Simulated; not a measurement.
# Timings for C15H9O: PBE and PBE0

C15H9O has 25 atoms, and is taken here as neutral and with spin multiplicity 2. A run at the PBE0-D4/def2-SVP level (269 basis functions) needed 14 s, on 4 threads of an Intel Xeon 6975P-C (Granite Rapids). Every run below took under a minute.

Neighbour distances: C–O 1.33 Å, C–C 1.38 to 1.44 Å, C–H 1.10 Å. Single points, run with an electronic-structure code. Settings: def2-SVP (269 functions); unrestricted; no search from other starts. Each run used 4 threads of an Intel Xeon 6975P-C (Granite Rapids).
- PBE-D4 (started from an earlier run): 7.0 s; energy −650.98945 hartree
- PBE0-D4: 14 s; energy −651.02994 hartree

No cost ratio is given, since the runs differ in settings.

The PBE0-D4 run was launched with `dft run in.yaml --threads 4 --pin off --events-out ev --progress --plain --max-ram 6963MiB`.

Times are wall-clock times, each measured once on a host shared with other jobs, which makes it rough. The times of the program are those of a development build of December 2026. Results belong to these settings; their convergence is not shown here.
